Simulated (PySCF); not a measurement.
# C5H6NS: results and run times by method

C5H6NS (SMILES S=C1CC=CC=[NH+]1) has 13 atoms, and is taken here with a charge of +1 and with spin multiplicity 1. A run at the PBE0-D3(BJ)/def2-TZVP level (259 basis functions) needed 30 s in PySCF, on 1 thread of an Arm Neoverse N1. Every run below took under five minutes.

Neighbour distances include: C–S 1.61 Å, C–N 1.31 to 1.41 Å, C–C 1.36 to 1.50 Å, N–H 1.02 Å. Single points, computed with PySCF 2.14.0 (with in-house routines). Settings: def2-TZVP (259 functions); density fitting. Each run used 1 thread of an Arm Neoverse N1.
- M06-L: 1.7 min; energy −646.86181 hartree, HOMO–LUMO gap 1.41 eV
- PBE0-D3(BJ): 30 s; energy −646.47955 hartree, HOMO–LUMO gap 3.15 eV

No ratio is drawn from the two times, since the runs differ in settings.

Times are wall-clock times, each measured once on a shared host, where other jobs can slow it. The results hold for the settings shown, and need not be converged.
